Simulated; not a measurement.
# Timings for BSiH3BrF: BLYP, CCSD(T) and more

BSiH3BrF (SMILES B[SiH](F)Br) has 7 atoms, and is taken here as neutral and with spin multiplicity 1. A run at the CCSD(T)/def2-TZVPP level (194 basis functions) took 1.9 min, on 2 threads of an Arm Neoverse V1. Every run below took under five minutes.

Neighbour distances include: Si–Br 2.27 Å, Si–F 1.59 Å, B–Si 1.95 Å, Si–H 1.48 Å. Single points, run with an electronic-structure code. Each run used 2 threads of an Arm Neoverse V1.

| Method | Basis | Energy (hartree) | Correlation energy (hartree) | HOMO–LUMO gap (eV) | Dipole (D) | Wall time | Notes |
| --- | --- | --- | --- | --- | --- | --- | --- |
| BLYP-D4 | def2-TZVPP (194 functions) | −2990.28922 | – | 4.21 | – | 2.8 s |  |
| revPBE-D4 | def2-TZVPP (194 functions) | −2989.96834 | – | 4.21 | – | 2.8 s |  |
| B97M-V | def2-TZVPP (194 functions) | −2989.71897 | – | 4.75 | – | 14 s |  |
| r²SCAN-D4 | def2-TZVPP (194 functions) | −2990.18157 | – | 4.74 | 1.17 | 6.5 s | also forces |
| HSE06-D4 | def2-TZVPP (194 functions) | −2989.72229 | – | 5.50 | – | 4.6 s |  |
| LC-ωPBE | def2-TZVPP (194 functions) | −2989.75481 | – | 11.11 | – | 3.3 s |  |
| PBE0-D4 | def2-TZVPP (194 functions) | −2989.73073 | – | 6.28 | – | 4.2 s |  |
| B2PLYP | def2-TZVPP (194 functions) | −2989.69603 | – | – | – | 7.0 s | 16 frozen orbitals |
| MP2 | def2-QZVPP (363 functions) | −2988.52922 | −1.10503 | – | – | 23 s | 16 frozen orbitals |
| RPA@PBE | def2-TZVPP (194 functions) | −2988.50015 | −1.19804 | – | – | 6.5 s | 16 frozen orbitals |
| CCSD(T) | def2-TZVPP (194 functions) | −2988.16230 | −0.80255 | – | – | 1.9 min | 16 frozen orbitals |

At the same numerical settings on the same kind of machine, B2PLYP/def2-TZVPP took about 2.5 times as long as BLYP-D4/def2-TZVPP, RPA@PBE/def2-TZVPP about 2.4 times and CCSD(T)/def2-TZVPP about 42 times. No ratio to BLYP-D4/def2-TZVPP is drawn for r²SCAN-D4/def2-TZVPP or MP2/def2-QZVPP, since the runs differ in settings.

The CCSD(T)/def2-TZVPP run was launched with `dft run in.yaml --threads 2 --pin off --events-out ev --progress --plain --max-ram 4352MiB`.

Times are wall-clock times, each measured once on a shared host, where other jobs can slow it. The program was a development build of December 2026, and later builds may differ in speed. Unless noted, its times include a search for a lower state from other starts. Results belong to these settings; their convergence is not shown here.
